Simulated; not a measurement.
# The cost of calculations on InBGeH4O

InBGeH4O has 8 atoms, and is taken here as neutral and with spin multiplicity 1. A run at the r²SCAN-D4/def2-SVP level (106 basis functions) needed 2.1 s, on 2 threads of an Arm Neoverse V2. Every run below took under ten seconds.

Neighbour distances include: In–Ge 2.68 Å, B–O 1.19 Å, In–H 1.98 Å, Ge–H 1.62 Å. No bond of normal length joins BHO and InGeH3, which come within 2.64 Å. Single points, computed with an electronic-structure code. Hardware for each run: 2 threads of an Arm Neoverse V2.
- r²SCAN-D4 (def2-SVP, 106 functions; no search from other starts; core potential): 2.1 s; energy −2369.28068 hartree
- HF (STO-3G, 59 functions): 0.52 s; energy −7835.09798 hartree

No ratio is drawn from the two times, since the runs differ in settings.

The r²SCAN-D4/def2-SVP run was launched with `dft run input.yaml --threads 2 --pin off --max-ram 4350MiB --events-out events.jsonl --progress --plain --runs-dir runs`.

Times are wall-clock times, each measured once on a shared host, where other jobs can slow it. The program was a development build of December 2026, and later builds may differ in speed. Unless noted, its times include a search for a lower state from other starts. Results belong to these settings; their convergence is not shown here.
